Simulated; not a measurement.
# How long does HSE06 take for NiSn23O48?

The system is a supercell of composition NiSn23O48. A run at the HSE06 level (72 atoms, 1×1×1 shifted k mesh) finished in 30 s, on one NVIDIA GB300 GPU and 8 threads of an Arm Neoverse V2. Every run below took under a minute.

Cell: 72 atoms, edges of 9.538, 9.538 and 9.636 Å, angles of 90°, 12.18 Å³ per atom. Single point with forces, populations and analysis of states, run with an electronic-structure code. Settings: plane waves to 420 eV with PAW; a 1×1×1 shifted k mesh; no spin polarisation; symmetry off. HSE06 took 30 s on one NVIDIA GB300 GPU and 8 threads of an Arm Neoverse V2. Result: gap 2.69 eV, largest force 0.091 eV/Å.

Starting cell: 72 atoms, edges of 9.538, 9.538 and 9.636 Å, angles of 90°, 12.18 Å³ per atom. Its atoms' positions may differ from those above. Relaxation of the atoms, run with an electronic-structure code. Further output: populations. Settings: plane waves to 420 eV with PAW; a 1×1×1 shifted k mesh; no spin polarisation; symmetry off. PBEsol took 7.0 s on one NVIDIA GB300 GPU and 8 threads of an Arm Neoverse V2. Result: gap 1.06 eV.

The HSE06 run was launched with `dft run in.yaml --threads 8 --pin off --max-ram 118750MiB --runs-dir r --events-out ev --progress --plain --backend cuda --devices 0,`.

Each time is the wall time of a single run on a shared host, where other jobs can slow it. Other jobs may have used the GPU too. The times of the program are those of a development build of December 2026. Gaps lie between the cell's highest filled and lowest empty level on the k mesh. The results hold for the settings shown, and need not be converged.
